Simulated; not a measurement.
# Ge3Te7 at 2 levels of theory: results, times and hardware

Ge3Te7 has 10 atoms, and is taken here as neutral and with spin multiplicity 3, which need not be its ground state. A run at the r²SCAN-D4/def2-SVP level (278 basis functions) needed 81 s, on 4 threads of an Arm Neoverse V2, building on an earlier run. Every run below took under five minutes.

Neighbour distances: Te–Te 2.75 to 2.84 Å, Ge–Te 2.39 to 2.87 Å, Ge–Ge 2.49 Å. Single points, computed with an electronic-structure code. Settings: def2-SVP (278 functions); unrestricted; no search from other starts; core potential. Each run used 4 threads of an Arm Neoverse V2.

| Method | Energy (hartree) | Wall time | Notes |
| --- | --- | --- | --- |
| PBE-D4 | −8105.72248 | 74 s |  |
| r²SCAN-D4 | −8107.37359 | 81 s | started from an earlier run |

No cost ratio is given, since the runs differ in settings.

The r²SCAN-D4 run was launched with `dft run in.yaml --threads 4 --pin off --events-out ev --progress --plain --max-ram 6963MiB`.

Each time is the wall time of a single run on a host shared with other jobs, which makes it rough. The times of the program are those of a development build of December 2026. Results belong to these settings; their convergence is not shown here.
